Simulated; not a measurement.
# In4P4 at 6 levels of theory: results, times and hardware

In4P4 has 8 atoms, and is taken here as neutral and with spin multiplicity 1. A run at the CCSD(T)/def2-SVP level (176 basis functions) finished in 83 s, on 4 threads of an Intel Xeon Platinum 8259CL (Cascade Lake), building on an earlier run. Every run below took under five minutes.

Neighbour distances: In–P 2.72 to 3.10 Å, P–P 2.23 to 2.28 Å. Single points, run with an electronic-structure code. Settings: no search from other starts; core potential; started from an earlier run. Each run used 4 threads of an Intel Xeon Platinum 8259CL (Cascade Lake).

| Method | Basis | Energy (hartree) | Correlation energy (hartree) | HOMO–LUMO gap (eV) | Wall time | Notes |
| --- | --- | --- | --- | --- | --- | --- |
| PBE-D4 | def2-SVP (176 functions) | −2125.16997 | – | 1.44 | 2.9 s |  |
| r²SCAN-D4 | def2-TZVP (348 functions) | −2126.41420 | – | 1.65 | 16 s |  |
| HSE06-D4 | def2-TZVP (348 functions) | −2125.70987 | – | 2.02 | 24 s |  |
| PBE0-D4 | def2-SVP (176 functions) | −2125.25025 | – | 2.74 | 6.5 s |  |
| RPA@PBE | def2-SVP (176 functions) | −2120.68296 | −1.29345 | – | 8.5 s | 36 frozen orbitals |
| CCSD(T) | def2-SVP (176 functions) | −2120.37659 | −0.88382 | – | 83 s | 36 frozen orbitals |

No ratio to PBE-D4/def2-SVP is drawn for the higher levels, because of different settings or a start from an earlier run.

The CCSD(T)/def2-SVP run was launched with `dft run in.yaml --threads 4 --pin off --events-out ev --progress --plain --max-ram 4787MiB`.

Each time is the wall time of a single run on a shared host, where other jobs can slow it. The times of the program are those of a development build of December 2026. The results hold for the settings shown, and need not be converged.
